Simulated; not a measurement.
How long does CCSD(T) take for ZrH3O3F?

ZrH3O3F (SMILES [OH][Zr]([OH])([OH])[F]) has 8 atoms, and is taken here as neutral and with spin multiplicity 1. A run at the CCSD(T)/def2-TZVPP level (222 basis functions) finished in 3.0 min, on 4 threads of an Arm Neoverse V2. Every run below took under five minutes.

Neighbour distances: Zr–F 1.92 Å, Zr–O 1.92 Å, O–H 0.95 Å. Single points, computed with an electronic-structure code. Settings: core potential. Each one ran with 4 threads of an Arm Neoverse V2.

Method     Basis                       Energy (hartree)  Correlation energy (hartree)  HOMO–LUMO gap (eV)  Dipole (D)  Wall time  Notes
LDA        def2-TZVPP (222 functions)  −372.46675        –                             6.51                –           0.95 s
revPBE-D4  def2-TZVPP (222 functions)  −374.76424        –                             6.32                –           1.6 s
B97M-V     def2-TZVPP (222 functions)  −374.72446        –                             6.90                –           7.5 s
r²SCAN-D4  def2-TZVPP (222 functions)  −374.70097        –                             7.37                3.18        3.9 s      also forces
HSE06-D4   def2-TZVPP (222 functions)  −374.45932        –                             7.99                –           2.4 s
LC-ωPBE    def2-TZVPP (222 functions)  −374.65726        –                             13.09               –           2.1 s
PBE0-D4    def2-TZVPP (222 functions)  −374.47492        –                             8.72                –           2.0 s
B2PLYP     def2-TZVPP (222 functions)  −374.54859        –                             –                   –           4.5 s      4 frozen orbitals
MP2        def2-QZVPP                  −374.24060        −1.46504                      –                   –           11 s       4 frozen orbitals
RPA@PBE    def2-TZVPP (222 functions)  −374.65002        −1.97920                      –                   –           4.7 s      4 frozen orbitals
CCSD(T)    def2-TZVPP (222 functions)  −374.12914        −1.37363                      –                   –           3.0 min    4 frozen orbitals

On like hardware and at like settings, B2PLYP/def2-TZVPP took about 2.8 times as long as revPBE-D4/def2-TZVPP, RPA@PBE/def2-TZVPP about 2.9 times and CCSD(T)/def2-TZVPP about 110 times. No ratio to revPBE-D4/def2-TZVPP is drawn for r²SCAN-D4/def2-TZVPP or MP2/def2-QZVPP, since the runs differ in settings.

Neighbour distances: Zr–F 1.92 Å, Zr–O 1.92 Å, O–H 0.95 Å. Single points, run with an electronic-structure code. Settings: core potential.

Method   Basis                       Energy (hartree)  Dipole (D)  Wall time  Hardware                                                 Notes
PBE-D4   def2-TZVPP (222 functions)  −374.51143        2.88        3.2 s      8 threads, Intel Xeon at 2.5 GHz (Skylake/Cascade Lake)  also forces
CCSD(T)  def2-QZVPP                  −374.28807        –           20 s       1 × NVIDIA H100 + 2 threads, AMD EPYC 7R13 (Zen 3)

No ratio is drawn from the two times, since the runs differ in hardware and settings.

The CCSD(T)/def2-TZVPP run was launched with:
    dft run in.yaml --threads 4 --pin off --events-out ev --progress --plain --max-ram 10444MiB

Times are wall-clock times, each measured once on a host shared with other jobs, which makes it rough. Other jobs may have used the GPU too. The times of the program are those of a development build of December 2026. Unless noted, its times include a search for a lower state from other starts. The results hold for the settings shown, and need not be converged.
